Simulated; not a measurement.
# The cost of calculations on CHBF2Sn

CHBF2Sn (SMILES FB(F)[CH]=[Sn]) has 6 atoms, and is taken here as neutral and with spin multiplicity 3, which need not be its ground state. A run at the MP2/def2-TZVPP level (188 basis functions) needed 37 s, on 1 thread of an Arm Neoverse V1. Every run below took under five minutes.

Neighbour distances: Sn–C 2.24 Å, B–F 1.34 Å, B–C 1.54 Å, C–H 1.11 Å. Single points, run with an electronic-structure code. Settings: unrestricted; core potential. Each one ran with 1 thread of an Arm Neoverse V1.
- PBE0 (def2-TZVPD, 219 functions; also forces): 34 s; energy −477.43590 hartree, dipole 2.21 D
- MP2 (def2-TZVPP, 188 functions; 8 frozen orbitals): 37 s; energy −476.56038 hartree, correlation energy −1.00093 hartree
- CCSD(T) (def2-SVP, 87 functions; 8 frozen orbitals): 67 s; energy −475.90092 hartree, correlation energy −0.67036 hartree

No ratio to PBE0/def2-TZVPD is drawn for MP2/def2-TZVPP or CCSD(T)/def2-SVP, since the runs differ in settings.

Another geometry was used too. Neighbour distances: Sn–C 2.23 Å, B–F 1.33 Å, B–C 1.53 Å, C–H 1.09 Å. Single point, computed with an electronic-structure code. Settings: def2-SVP (87 functions); unrestricted; no search from other starts; core potential. r²SCAN-D4 took 5.7 s on 1 thread of an Arm Neoverse V1. Result: energy −477.33703 hartree.

The MP2/def2-TZVPP run was launched with `dft run input.yaml --threads 1 --pin off --max-ram 2610MiB --events-out events.jsonl --progress --plain --runs-dir runs`.

Times are wall-clock times, each measured once on a shared host, where other jobs can slow it. The times of the program are those of a development build of December 2026. Unless noted, its times include a search for a lower state from other starts. Results belong to these settings; their convergence is not shown here.
